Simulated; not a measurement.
# What PBE and HSE06 cost for In27P27H

The system is a supercell of composition In27P27H with a charge of +1 per cell. A run at the HSE06 level (55 atoms, 1×1×1 shifted k mesh) took 14 s, on one NVIDIA H100 GPU and 4 threads of an AMD EPYC 7R13 (Zen 3).

Cell: 55 atoms, edges of 12.533 Å, angles of 60°, 25.31 Å³ per atom. Single points with forces, run with an electronic-structure code. Settings: no spin polarisation. Each run used one NVIDIA H100 GPU and 4 threads of an AMD EPYC 7R13 (Zen 3).
- PBE (plane waves to 420 eV with PAW (an earlier set); 2×2×2 shifted mesh): 2.9 s; gap 0.89 eV, largest force 0.211 eV/Å
- r²SCAN (plane waves to 500 eV with PAW (an earlier set); 1×1×1 shifted mesh): 3.1 s; gap 1.10 eV, largest force 0.071 eV/Å
- HSE06 (plane waves to 420 eV with PAW (an earlier set); 1×1×1 shifted mesh): 14 s; largest force 0.134 eV/Å

No ratio to PBE is drawn for r²SCAN or HSE06, since the runs differ in settings. At one k point in this cell, the results of HSE06 may be off.

Each time is the wall time of a single run on a shared host, where other jobs can slow it. Other jobs may have used the GPU too. The times of the program are those of a development build of December 2026. Gaps lie between the cell's highest filled and lowest empty level on the k mesh. The results hold for the settings shown, and need not be converged.
